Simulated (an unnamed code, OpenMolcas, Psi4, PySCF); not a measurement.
# TiHOCl3 at 20 levels of theory: results, times and hardware

TiHOCl3 (SMILES [OH][Ti]([Cl])([Cl])[Cl]) has 6 atoms, and is taken here as neutral and with spin multiplicity 1. A run at the CCSD(T)/def2-TZVPP level (235 basis functions) took 1.7 min in the unnamed code, on 4 threads of an Intel Xeon Platinum 8488C (Sapphire Rapids).

Neighbour distances: Ti–Cl 2.18 Å, Ti–O 1.74 Å, O–H 0.96 Å. Single points, run with the unnamed code. Each one ran with 4 threads of an Intel Xeon Platinum 8488C (Sapphire Rapids).

| Method | Basis | Energy (hartree) | Correlation energy (hartree) | HOMO–LUMO gap (eV) | Dipole (D) | Wall time | Notes |
| --- | --- | --- | --- | --- | --- | --- | --- |
| LDA | def2-TZVPP (235 functions) | −2299.24040 | – | 3.75 | – | 1.1 s |  |
| BLYP-D4 | def2-TZVPP (235 functions) | −2306.28744 | – | 3.76 | – | 1.7 s |  |
| B97M-V | def2-TZVPP (235 functions) | −2305.65836 | – | 4.26 | – | 6.0 s |  |
| r²SCAN-D4 | def2-TZVPP (235 functions) | −2306.10595 | – | 4.19 | 2.57 | 3.9 s | also forces |
| BHLYP-D4 | def2-TZVPP (235 functions) | −2306.16449 | – | 8.29 | – | 3.1 s |  |
| HSE06-D4 | def2-TZVPP (235 functions) | −2305.47546 | – | 5.24 | – | 3.3 s |  |
| PBE0-D4 | def2-TZVPP (235 functions) | −2305.50997 | – | 6.02 | – | 2.9 s |  |
| B2PLYP | def2-TZVPP (235 functions) | −2305.64927 | – | – | – | 4.6 s | 21 frozen orbitals |
| MP2 | def2-QZVPP (390 functions) | −2304.09243 | −1.35961 | – | – | 12 s | 21 frozen orbitals |
| RPA@PBE | def2-TZVPP (235 functions) | −2304.51622 | −1.95879 | – | – | 3.9 s | 21 frozen orbitals |
| CCSD(T) | def2-TZVPP (235 functions) | −2304.02239 | −1.34663 | – | – | 1.7 min | 21 frozen orbitals |

At the same numerical settings on the same kind of machine, B2PLYP/def2-TZVPP took about 4.2 times as long as LDA/def2-TZVPP, RPA@PBE/def2-TZVPP about 3.6 times and CCSD(T)/def2-TZVPP about 91 times. No ratio to LDA/def2-TZVPP is drawn for r²SCAN-D4/def2-TZVPP or MP2/def2-QZVPP, since the runs differ in settings.

Neighbour distances: Ti–Cl 2.18 Å, Ti–O 1.74 Å, O–H 0.96 Å. Single points, computed with Psi4 1.11. Settings: def2-SVP (104 functions).

| Method | Energy (hartree) | Correlation energy (hartree) | HOMO–LUMO gap (eV) | Dipole (D) | Hardware | Notes |
| --- | --- | --- | --- | --- | --- | --- |
| PBE | −2304.70798 | – | 3.74 | 2.71 | 1 thread, Intel Xeon Platinum 8259CL (Cascade Lake) | also forces |
| r²SCAN | −2305.42894 | – | 4.07 | 2.80 | 1 thread, Intel Xeon Platinum 8259CL (Cascade Lake) |  |
| HF | −2301.97498 | – | 12.84 | 2.76 | 1 thread, Intel Xeon Platinum 8259CL (Cascade Lake) |  |
| ωB97M-V | −2305.40413 | – | 10.16 | 2.78 | 1 thread, Intel Xeon 6975P-C (Granite Rapids) |  |
| DSD-PBEP86 | −2303.91871 | – | – | – | 1 thread, Intel Xeon 6975P-C (Granite Rapids) | 21 frozen orbitals; density fitting for correlation |
| MP2 | −2302.88497 | −0.90999 | – | – | 1 thread, Intel Xeon Platinum 8259CL (Cascade Lake) | 21 frozen orbitals |
| MP3 | −2302.88139 | −0.90641 | – | – | 1 thread, Intel Xeon 6975P-C (Granite Rapids) | 21 frozen orbitals |
| CCSD | −2302.90096 | −0.92598 | – | – | 1 thread, Intel Xeon Platinum 8259CL (Cascade Lake) | 21 frozen orbitals |

MP2 gives 98 % of the correlation energy of CCSD.

The geometry is the same as just above. Single points, run with PySCF 2.14.0.

| Method | Basis | Energy (hartree) | Correlation energy (hartree) | HOMO–LUMO gap (eV) | Dipole (D) | Hardware | Notes |
| --- | --- | --- | --- | --- | --- | --- | --- |
| PBE | def2-SVP (104 functions) | −2304.70798 | – | 3.74 | 2.71 | 1 thread, Intel Xeon 6975P-C (Granite Rapids) |  |
| r²SCAN | def2-SVP (104 functions) | −2305.42899 | – | 4.07 | 2.80 | 1 thread, Intel Xeon 6975P-C (Granite Rapids) |  |
| HF | def2-SVP (104 functions) | −2301.97498 | – | 12.84 | 2.76 | 1 thread, Intel Xeon at 2.5 GHz (Skylake/Cascade Lake) | also forces |
| B3LYP | def2-SVP (104 functions) | −2305.61042 | – | 5.37 | 2.67 | 1 thread, Intel Xeon 6975P-C (Granite Rapids) |  |
| MP2 | def2-SVPD (146 functions) | −2302.98293 | −0.97129 | – | – | 1 thread, Intel Xeon at 2.5 GHz (Skylake/Cascade Lake) | 21 frozen orbitals; also forces |
| CCSD(T) | def2-SVP (104 functions) | −2302.94573 | −0.97075 | – | – | 1 thread, Intel Xeon 6975P-C (Granite Rapids) | 21 frozen orbitals |

The geometry is the same as just above. Single points, run with OpenMolcas 26.06. Settings: def2-SVP (104 functions). Each one ran with 1 thread of an AMD EPYC 7R43 (Zen 3).

| Method | Energy (hartree) | Correlation energy (hartree) | HOMO–LUMO gap (eV) | Dipole (D) | Notes |
| --- | --- | --- | --- | --- | --- |
| PBE | −2304.70798 | – | 3.74 | 2.71 | also forces |
| r²SCAN | −2305.42887 | – | 4.07 | 2.80 | also forces |
| HF | −2301.97498 | – | 12.84 | 2.76 | also forces |
| PBE0 | −2304.81691 | – | 5.86 | 2.75 | also forces |
| B2PLYP | −2304.84793 | – | – | – | 21 frozen orbitals |
| MP2 | −2302.88497 | −0.90999 | – | – | 21 frozen orbitals |

The CCSD(T)/def2-TZVPP run was launched with `dft run in.yaml --threads 4 --pin off --events-out ev --progress --plain --max-ram 10444MiB`.

Times are wall-clock times, each measured once on a host shared with other jobs, which makes it rough. The unnamed code was a development build of December 2026, and later builds may differ in speed. Unless noted, its times include a search for a lower state from other starts. The results hold for the settings shown, and need not be converged.
